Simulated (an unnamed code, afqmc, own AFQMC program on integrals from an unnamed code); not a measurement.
# AFQMC/CISD for GeIF2

GeIF2 (SMILES [F][Ge]([F])[I]) has 4 atoms, and is taken here as neutral and with spin multiplicity 2. A run at the AFQMC/CISD/def2-TZVP level (160 basis functions) finished in afqmc, on one NVIDIA H100 GPU and 4 threads of an AMD EPYC 7R13 (Zen 3), building on an earlier run.

Neighbour distances: Ge–I 2.53 Å, Ge–F 1.73 Å. Single points, run with the unnamed code. Settings: unrestricted; core potential. Hardware for each run: 4 threads of an Arm Neoverse V1.

| Method | Basis | Energy (hartree) | Correlation energy (hartree) | Dipole (D) | Wall time | Notes |
| --- | --- | --- | --- | --- | --- | --- |
| LDA | def2-TZVPP (160 functions) | −2569.74797 | – | – | 1.5 s |  |
| BLYP-D4 | def2-TZVPP (160 functions) | −2574.58417 | – | – | 2.7 s |  |
| B97M-V | def2-TZVPP (160 functions) | −2574.09869 | – | – | 7.0 s |  |
| r²SCAN-D4 | def2-TZVPP (160 functions) | −2574.60896 | – | 1.97 | 4.4 s | also forces |
| CAM-B3LYP-D4 | def2-TZVPP (160 functions) | −2574.66190 | – | – | 3.8 s |  |
| HSE06-D4 | def2-TZVPP (160 functions) | −2574.13436 | – | – | 3.3 s |  |
| PBE0-D4 | def2-TZVPP (160 functions) | −2574.14272 | – | – | 3.1 s |  |
| B2PLYP | def2-TZVPP (160 functions) | −2573.94134 | – | – | 4.8 s | 15 frozen orbitals |
| MP2 | def2-QZVPP (285 functions) | −2572.84356 | −1.69666 | – | 13 s | 15 frozen orbitals |
| RPA@PBE | def2-TZVPP (160 functions) | −2572.70459 | −1.68804 | – | 6.0 s | 15 frozen orbitals |
| CCSD(T) | def2-TZVPP (160 functions) | −2572.30903 | −1.21575 | – | 3.9 min | 15 frozen orbitals |

No ratio to LDA/def2-TZVPP is drawn for the higher levels, because of different settings or searches for a lower state.

Another geometry was used too. Neighbour distances: Ge–I 2.54 Å, Ge–F 1.74 Å. Single point, computed with afqmc (an in-house AFQMC program). Settings: def2-TZVP (160 functions); unrestricted; 25 correlated electrons; integrals made beforehand; AFQMC/CISD (phaseless, with the CISD trial state; statistical error 0.71 millihartree) on one NVIDIA H100 GPU and 4 threads of an AMD EPYC 7R13 (Zen 3). Result: energy −2571.86437 hartree.

Neighbour distances at the start: Ge–I 2.53 Å, Ge–F 1.73 Å. Geometry optimisation, run with the unnamed code. Settings: def2-SVP (86 functions); unrestricted; core potential. PBE0 took 16 s on one NVIDIA H100 GPU and 2 threads of an AMD EPYC 7R13 (Zen 3). Result: energy −2573.61089 hartree, dipole 2.00 D.

The AFQMC/CISD/def2-TZVP run was launched with `afqmc ham --method phaseless --trial cisd --walkers 400 --populations 10 --least-time 60 --time-step 0.005 --steps-per-block 50 --equilibration-blocks 28 --max-blocks 4000 --target-error 0.0003 --factor-cut 1e-05 --start spin_pure --seed 3968 --release-times 0.21,0.42,0.63,0.9 --release-step 0.03 --release-every 5 --taylor-order 6`.

Times are wall-clock times, each measured once on a shared host, where other jobs can slow it. Other jobs may have used the GPU too. The times of the unnamed code are those of a development build of December 2026. Unless noted, its times include a search for a lower state from other starts. The results hold for the settings shown, and need not be converged.
